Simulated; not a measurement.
# How long does CCSD(T) take for CH7AlAsN?

CH7AlAsN has 11 atoms, and is taken here as neutral and with spin multiplicity 1. A run at the CCSD(T)/def2-TZVPP level (250 basis functions) finished in 59 s, on 8 threads of an AMD EPYC 7B13 (Zen 3). Every run below took under five minutes.

Neighbour distances include: Al–As 2.44 Å, Al–N 1.77 Å, Al–C 1.95 Å, As–H 1.52 Å. The geometry need not be a minimum. Single points, run with an electronic-structure code. Each one ran with 8 threads of an AMD EPYC 7B13 (Zen 3).

| Method | Basis | Energy (hartree) | Correlation energy (hartree) | HOMO–LUMO gap (eV) | Wall time | Notes |
| --- | --- | --- | --- | --- | --- | --- |
| LDA | def2-TZVPP (250 functions) | −2570.28482 | – | – | 0.80 s |  |
| PBE-D4 | def2-TZVPP (250 functions) | −2574.88965 | – | – | 1.1 s |  |
| B97M-V | def2-TZVPP (250 functions) | −2575.00789 | – | – | 3.2 s |  |
| r²SCAN-D4 | def2-TZVPP (250 functions) | −2575.39735 | – | – | 1.9 s |  |
| B3LYP-D4 | def2-TZVPP (250 functions) | −2575.57382 | – | – | 1.5 s |  |
| PBE0-D4 | def2-TZVPP (250 functions) | −2574.99095 | – | 6.66 | 1.7 s |  |
| ωB97M-V | def2-TZVPP (250 functions) | −2575.28879 | – | – | 3.8 s |  |
| PBE-QIDH | def2-TZVPP (250 functions) | −2574.56188 | – | – | 2.8 s | 16 frozen orbitals |
| MP2 | def2-QZVPP (483 functions) | −2573.74561 | −1.06643 | – | 10 s | 16 frozen orbitals |
| RPA@PBE | def2-TZVPP (250 functions) | −2573.80361 | −1.23556 | – | 2.8 s | 16 frozen orbitals |
| CCSD(T) | def2-TZVPP (250 functions) | −2573.44067 | −0.81878 | – | 59 s | 16 frozen orbitals |

On like hardware and at like settings, PBE-QIDH/def2-TZVPP took about 2.7 times as long as PBE-D4/def2-TZVPP, RPA@PBE/def2-TZVPP about 2.6 times and CCSD(T)/def2-TZVPP about 56 times. No ratio to PBE-D4/def2-TZVPP is drawn for MP2/def2-QZVPP, since the runs differ in settings.

The CCSD(T)/def2-TZVPP run was launched with `dft run in.yaml --threads 8 --pin off --events-out ev --progress --plain --max-ram 19148MiB`.

Each time is the wall time of a single run on a host shared with other jobs, which makes it rough. The times of the program are those of a development build of December 2026. Unless noted, its times include a search for a lower state from other starts. The results hold for the settings shown, and need not be converged.
